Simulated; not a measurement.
C5H6ClFSi at 3 levels of theory: results, times and hardware

C5H6ClFSi (SMILES CC1=C[SiH](F)C=C1Cl) has 14 atoms, and is taken here as neutral and with spin multiplicity 1. A run at the CCSD(T)/def2-SVP level (150 basis functions) finished in 34 s, on 4 threads of an Arm Neoverse V1.

Neighbour distances include: C–Cl 1.75 Å, Si–F 1.63 Å, Si–C 1.86 to 1.87 Å, C–C 1.35 to 1.51 Å. Single points, run with an electronic-structure code. Each run used 4 threads of an Arm Neoverse V1.

Method   Basis                       Energy (hartree)  Correlation energy (hartree)  Wall time  Notes
MP2      def2-TZVPP (354 functions)  −1042.23733       −1.35263                      14 s       16 frozen orbitals
CCSD(T)  def2-SVP (150 functions)    −1041.44769       −1.16961                      34 s       16 frozen orbitals

No ratio is drawn from the two times, since the runs differ in settings.

Another geometry was used too. Neighbour distances include: C–Cl 1.72 Å, Si–F 1.62 Å, Si–C 1.88 Å, C–C 1.34 to 1.49 Å. Single point, run with an electronic-structure code. Settings: def2-SVP (150 functions); no search from other starts. r²SCAN-D4 took 2.2 s on 4 threads of an Arm Neoverse V1. Result: energy −1043.04438 hartree.

The CCSD(T)/def2-SVP run was launched with:
    dft run input.yaml --threads 4 --pin off --max-ram 7830MiB --events-out events.jsonl --progress --plain --runs-dir runs

Each time is the wall time of a single run on a host shared with other jobs, which makes it rough. The times of the program are those of a development build of December 2026. Unless noted, its times include a search for a lower state from other starts. The results hold for the settings shown, and need not be converged.
